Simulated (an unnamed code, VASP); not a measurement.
The cost of calculations on BeSnP2

The system is a crystal of composition BeSnP2. A relaxation of cell and atoms at the r²SCAN+rVV10 level (4 atoms, 6×6×4 k mesh) finished in 8.6 min in VASP, with 1 MPI rank on an AMD EPYC (Zen 5).

Starting cell: 4 atoms, space group P4/mmm, edges of 3.659, 3.659 and 5.172 Å, angles of 90°, 17.31 Å³ per atom. Relaxation of cell and atoms, computed with VASP 6.6.1. Settings: plane waves to 660 eV with PAW (Be, P, Sn_d); a 6×6×4 k mesh; no spin polarisation. r²SCAN+rVV10 took 8.6 min with 1 MPI rank on an AMD EPYC (Zen 5). Result: relaxed volume 17.51 Å³/atom, no gap.

The time of r²SCAN+rVV10 includes a first relaxation with PBE, which took 85 s.

Starting cell: 4 atoms, space group P4/mmm, edges of 3.923, 3.923 and 5.233 Å, angles of 90°, 20.14 Å³ per atom. Relaxation of cell and atoms, computed with the unnamed code. Further output: fields on a grid. Settings: plane waves to 420 eV with PAW; a 6×6×4 k mesh; no spin polarisation; PBEsol. Result: relaxed volume 17.31 Å³/atom, no gap.

Each step of the r²SCAN+rVV10 run was launched with:
    mpirun -np 1 vasp_std > vasp.out

Each time is the wall time of a single run on a host shared with other jobs, which makes it rough. The results hold for the settings shown, and need not be converged.
